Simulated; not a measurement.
What PBE and r²SCAN cost for CrAu4

The system is a crystal of composition CrAu4. A relaxation of cell and atoms at the r²SCAN level (5 atoms, 10×10×10 k mesh) finished in 11 min, on 1 thread of an Intel Xeon Platinum 8559C (Emerald Rapids).

Starting cell: 5 atoms, space group I4/m, edges of 5.019 Å, angles of 99.5°, 99.5° and 132.1°, 17.15 Å³ per atom. Relaxations of cell and atoms, run with an electronic-structure code. Further output: populations. Settings: spin-polarised.

Method  Basis        k mesh    Relaxed volume (Å³/atom)  Gap (eV)  Net moment (μB)  Wall time  Hardware
PBE     PAW, 420 eV  12×12×12  17.41                     none      3.82             4.1 min    4 threads, Arm Neoverse V2
PBEsol  PAW, 420 eV  10×10×10  16.45                     none      3.61             6.3 min    2 threads, Intel Xeon Platinum 8259CL (Cascade Lake)
r²SCAN  PAW, 500 eV  10×10×10  17.12                     none      4.05             11 min     1 thread, Intel Xeon Platinum 8559C (Emerald Rapids)

No ratio to PBE is drawn for r²SCAN, since the runs differ in hardware and settings.

The r²SCAN run was launched with:
    dft run input.yaml --threads 1 --pin off --max-ram 2560MiB --backend cpu --events-out ev --progress --plain --runs-dir out

Each time is the wall time of a single run on a host shared with other jobs, which makes it rough. The times of the program are those of a development build of December 2026. With spin, its times can include a search for a lower state. Some runs may not have reached the lowest state. Results belong to these settings; their convergence is not shown here.
